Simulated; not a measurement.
# C3H13BNP: results and run times by method

C3H13BNP (SMILES CCC[BH-]([NH3+])P) has 19 atoms, and is taken here as neutral and with spin multiplicity 1. A run at the CCSD(T)/def2-SVP level (153 basis functions) took 32 s, on 4 threads of an Arm Neoverse V1.

Neighbour distances include: B–P 1.99 Å, C–C 1.53 to 1.54 Å, B–N 1.65 Å, B–C 1.62 Å. Single points, run with an electronic-structure code. Hardware for each run: 4 threads of an Arm Neoverse V1.

| Method | Basis | Energy (hartree) | Correlation energy (hartree) | Wall time | Notes |
| --- | --- | --- | --- | --- | --- |
| MP2 | def2-TZVPP (379 functions) | −542.18700 | −1.04675 | 10 s | 10 frozen orbitals |
| CCSD(T) | def2-SVP (153 functions) | −541.77095 | −0.96642 | 32 s | 10 frozen orbitals |

No ratio is drawn from the two times, since the runs differ in settings.

Another geometry was used too. Neighbour distances include: B–P 1.99 Å, C–C 1.53 Å, B–N 1.65 Å, B–C 1.63 Å. Single point, run with an electronic-structure code. Settings: def2-SVP (153 functions); no search from other starts. r²SCAN-D4 took 2.0 s on 4 threads of an Arm Neoverse V1. Result: energy −542.70874 hartree.

The CCSD(T)/def2-SVP run was launched with `dft run input.yaml --threads 4 --pin off --max-ram 7830MiB --events-out events.jsonl --progress --plain --runs-dir runs`.

Each time is the wall time of a single run on a host shared with other jobs, which makes it rough. The program was a development build of December 2026, and later builds may differ in speed. Unless noted, its times include a search for a lower state from other starts. The results hold for the settings shown, and need not be converged.
